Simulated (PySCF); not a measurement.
The cost of calculations on C3H8BN3

C3H8BN3 (SMILES CCNB(N)C#N) has 15 atoms, and is taken here as neutral and with spin multiplicity 1. An NMR calculation at the PBE0/6-311G** level (174 basis functions) took 22 s in PySCF, on 1 thread of an Intel Xeon Platinum 8488C (Sapphire Rapids).

Neighbour distances include: C–N 1.15 to 1.44 Å, C–C 1.53 Å, B–N 1.40 Å, B–C 1.54 Å. NMR calculations, run with PySCF 2.14.0 (with in-house routines). Settings: density fitting. Hardware for each run: 1 thread of an Intel Xeon Platinum 8488C (Sapphire Rapids).

Method  Basis                     Mean C shielding (ppm)  Mean H shielding (ppm)  HOMO–LUMO gap (eV)  Wall time  Notes
LDA     pcSseg-1 (159 functions)  117.5                   28.98                   4.52                19 s       also field gradients and a triplet excitation
KT2     6-311G** (174 functions)  132.3                   29.87                   4.66                25 s
PBE0    6-311G** (174 functions)  126.3                   29.89                   6.88                22 s       also field gradients

No ratio to LDA/pcSseg-1 is drawn for PBE0/6-311G**, since the runs differ in settings.

Each time is the wall time of a single run on a shared host, where other jobs can slow it. Results belong to these settings; their convergence is not shown here.
